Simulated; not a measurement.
# C4GeN4O4: results and run times by method

C4GeN4O4 (SMILES O=C=[N][Ge]([N]=C=O)([N]=C=O)[N]=C=O) has 13 atoms, and is taken here as neutral and with spin multiplicity 1. A run at the CCSD(T)/def2-TZVPP level (420 basis functions) needed 41 s, on one NVIDIA H100 GPU and 4 threads of an AMD EPYC 7R13 (Zen 3). Every run below took under a minute.

Neighbour distances: Ge–N 1.80 Å, C–O 1.16 Å, C–N 1.21 Å. Single points, computed with an electronic-structure code. Each run used one NVIDIA H100 GPU and 4 threads of an AMD EPYC 7R13 (Zen 3).

| Method | Basis | Energy (hartree) | Correlation energy (hartree) | HOMO–LUMO gap (eV) | Dipole (D) | Wall time | Notes |
| --- | --- | --- | --- | --- | --- | --- | --- |
| BLYP-D4 | def2-TZVPP (420 functions) | −2749.74212 | – | 5.42 | – | 6.0 s |  |
| revPBE-D4 | def2-TZVPP (420 functions) | −2749.45110 | – | 5.51 | – | 6.5 s |  |
| B97M-V | def2-TZVPP (420 functions) | −2749.25064 | – | 6.20 | – | 9.5 s |  |
| r²SCAN-D4 | def2-TZVPP (420 functions) | −2749.41529 | – | 6.05 | 0.22 | 5.5 s | also forces |
| HSE06-D4 | def2-TZVPP (420 functions) | −2748.72695 | – | 7.16 | – | 9.5 s |  |
| PBE0-D4 | def2-TZVPP (420 functions) | −2748.75682 | – | 7.94 | – | 8.5 s |  |
| r²SCAN0-D4 | def2-TZVPP (420 functions) | −2749.27466 | – | 8.33 | – | 10 s |  |
| B2PLYP | def2-TZVPP (420 functions) | −2748.92908 | – | – | – | 6.5 s | 21 frozen orbitals |
| MP2 | def2-QZVPP (773 functions) | −2747.50068 | −2.89810 | – | – | 9.0 s | 21 frozen orbitals |
| RPA@PBE | def2-TZVPP (420 functions) | −2748.03786 | −3.68245 | – | – | 7.0 s | 21 frozen orbitals |
| CCSD(T) | def2-TZVPP (420 functions) | −2747.09571 | −2.56289 | – | – | 41 s | 21 frozen orbitals |

No ratio to BLYP-D4/def2-TZVPP is drawn for the higher levels, because of different settings or a GPU on a shared host.

The CCSD(T)/def2-TZVPP run was launched with `dft run in.yaml --threads 4 --pin off --events-out ev --progress --plain --max-ram 66560MiB --backend cuda --devices 0, --max-vram 37GiB`.

Times are wall-clock times, each measured once on a host shared with other jobs, which makes it rough. Other jobs may have used the GPU too. The program was a development build of December 2026, and later builds may differ in speed. Unless noted, its times include a search for a lower state from other starts. The results hold for the settings shown, and need not be converged.
